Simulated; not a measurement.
# What PBE and MP2 cost for CF4

CF4 has 5 atoms, and is taken here with a charge of +1 and with spin multiplicity 2. A run at the MP2/def2-QZVPP level (280 basis functions) finished in 3.3 min, on 4 threads of an Arm Neoverse V1. Every run below took under five minutes.

Neighbour distances: C–F 1.32 Å. Single points, computed with an electronic-structure code. Settings: unrestricted. Each run used 4 threads of an Arm Neoverse V1.

| Method | Basis | Energy (hartree) | Correlation energy (hartree) | Wall time | Notes |
| --- | --- | --- | --- | --- | --- |
| PBE-D4 | def2-TZVPP | −436.74415 | – | 11 s |  |
| r²SCAN-D4 | def2-TZVPP | −436.96331 | – | 30 s |  |
| B3LYP-D4 | def2-TZVPP | −437.12182 | – | 12 s |  |
| PBE0-D4 | def2-TZVPP | −436.70438 | – | 12 s |  |
| ωB97M-V | def2-TZVPP | −437.01276 | – | 41 s |  |
| B2PLYP | def2-TZVPP | −436.86515 | – | 13 s | 5 frozen orbitals |
| MP2 | def2-QZVPP (280 functions) | −436.47198 | −1.18826 | 3.3 min | 5 frozen orbitals |
| CCSD(T) | def2-TZVPP | −436.42036 | −1.15613 | 4.0 min | 5 frozen orbitals |

No ratio to PBE-D4/def2-TZVPP is drawn for the higher levels, because of different settings or searches for a lower state. The T1 diagnostic reaches 0.072, so coupled cluster is less dependable here than usual.

Neighbour distances at the start: C–F 1.33 Å. Geometry optimisations, computed with an electronic-structure code. Settings: unrestricted.

| Method | Basis | Energy (hartree) | Wall time | Hardware |
| --- | --- | --- | --- | --- |
| PBE-D4 | def2-SVP (70 functions) | −436.22119 | 19 s | 2 threads, Intel Xeon at 2.5 GHz (Skylake/Cascade Lake) |
| r²SCAN-D4 | def2-TZVPP | −436.96977 | 95 s | 4 threads, Intel Xeon Platinum 8375C (Ice Lake) |
| B3LYP-D4 | def2-TZVPP | −437.15996 | 2.7 min | 4 threads, Intel Xeon Platinum 8375C (Ice Lake) |

No ratio to PBE-D4/def2-SVP is drawn for r²SCAN-D4/def2-TZVPP or B3LYP-D4/def2-TZVPP, since the runs differ in hardware and settings.

The MP2/def2-QZVPP run was launched with `dft run input.yaml --threads 4 --pin off --max-ram 10240MiB --backend cpu --events-out ev --progress --plain --runs-dir out`.

Each time is the wall time of a single run on a host shared with other jobs, which makes it rough. The program was a development build of December 2026, and later builds may differ in speed. Unless noted, its times include a search for a lower state from other starts. The results hold for the settings shown, and need not be converged.
